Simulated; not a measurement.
# AlBHS: results and run times by method

AlBHS has 4 atoms, and is taken here as neutral and with spin multiplicity 2. A run at the CCSD(T)/def2-TZVPP level (129 basis functions) took 29 s, on 2 threads of an Arm Neoverse V1. Every run below took under a minute.

Neighbour distances: B–S 1.74 Å, Al–B 2.16 Å, S–H 1.36 Å. Single points, computed with an electronic-structure code. Settings: def2-TZVPP (129 functions); unrestricted. Each run used 2 threads of an Arm Neoverse V1.

| Method | Energy (hartree) | Correlation energy (hartree) | Wall time | Notes |
| --- | --- | --- | --- | --- |
| PBE-D4 | −665.67296 | – | 7.0 s |  |
| r²SCAN-D4 | −665.94066 | – | 24 s |  |
| B3LYP-D4 | −666.06561 | – | 4.4 s |  |
| PBE0-D4 | −665.72861 | – | 7.5 s |  |
| ωB97M-V | −665.96450 | – | 15 s |  |
| CCSD(T) | −665.03218 | −0.35714 | 29 s | 11 frozen orbitals |

No ratio to PBE-D4 is drawn for the higher levels, because of different settings or searches for a lower state. ⟨S²⟩ of the unrestricted determinant reaches 1.09, against 0.75 for a pure spin state. The T1 diagnostic reaches 0.070, so coupled cluster is less dependable here than usual.

The CCSD(T) run was launched with `dft run in.yaml --threads 2 --pin off --events-out ev --progress --plain --max-ram 4352MiB`.

Each time is the wall time of a single run on a host shared with other jobs, which makes it rough. The times of the program are those of a development build of December 2026. Unless noted, its times include a search for a lower state from other starts. The results hold for the settings shown, and need not be converged.
